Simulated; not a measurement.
# The cost of calculations on C2HAlCa

C2HAlCa has 5 atoms, and is taken here as neutral and with spin multiplicity 1. A run at the r²SCAN-D4/def2-SVP level (75 basis functions) finished in 2.9 s, on 1 thread of an Arm Neoverse V1. Every run below took under ten seconds.

Neighbour distances include: Ca–Al 3.05 Å, Ca–C 2.28 to 2.29 Å, Al–C 2.06 to 2.07 Å, C–C 1.28 Å. Single points, run with an electronic-structure code. Hardware for each run: 1 thread of an Arm Neoverse V1.

| Method | Basis | Energy (hartree) | Wall time | Notes |
| --- | --- | --- | --- | --- |
| r²SCAN-D4 | def2-SVP (75 functions) | −996.34209 | 2.9 s | no search from other starts |
| HF | STO-3G (33 functions) | −984.11366 | 0.22 s |  |

No ratio is drawn from the two times, since the runs differ in settings.

The r²SCAN-D4/def2-SVP run was launched with `dft run input.yaml --threads 1 --pin off --max-ram 2610MiB --events-out events.jsonl --progress --plain --runs-dir runs`.

Each time is the wall time of a single run on a shared host, where other jobs can slow it. The program was a development build of December 2026, and later builds may differ in speed. Unless noted, its times include a search for a lower state from other starts. The results hold for the settings shown, and need not be converged.
